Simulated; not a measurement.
# How long does PBE0 take for Si2NH3Cl2F2?

Si2NH3Cl2F2 (SMILES F[SiH](F)N[SiH](Cl)Cl) has 10 atoms, and is taken here as neutral and with spin multiplicity 3, which need not be its ground state. A run at the PBE0/def2-SVPD level (192 basis functions) needed 85 s, on 2 threads of an AMD EPYC (Zen 3).

Neighbour distances include: Si–Cl 2.07 Å, Si–F 1.61 to 1.62 Å, Si–N 1.72 Å, Si–H 1.47 to 1.48 Å. Single point, run with an electronic-structure code. Settings: def2-SVPD (192 functions); unrestricted. PBE0 took 85 s on 2 threads of an AMD EPYC (Zen 3). Result: energy −1754.23061 hartree.

Another geometry was used too. Neighbour distances include: Si–Cl 2.00 to 2.01 Å, Si–F 1.59 Å, Si–N 1.72 to 1.73 Å, Si–H 1.44 to 1.45 Å. Single point, run with an electronic-structure code. Settings: def2-SVP (129 functions); unrestricted; no search from other starts. r²SCAN-D4 took 10 s on 2 threads of an AMD EPYC (Zen 3). Result: energy −1754.77242 hartree.

The PBE0/def2-SVPD run was launched with `dft run input.yaml --threads 2 --pin off --max-ram 4350MiB --events-out events.jsonl --progress --plain --runs-dir runs`.

Times are wall-clock times, each measured once on a shared host, where other jobs can slow it. The program was a development build of December 2026, and later builds may differ in speed. Unless noted, its times include a search for a lower state from other starts. Results belong to these settings; their convergence is not shown here.
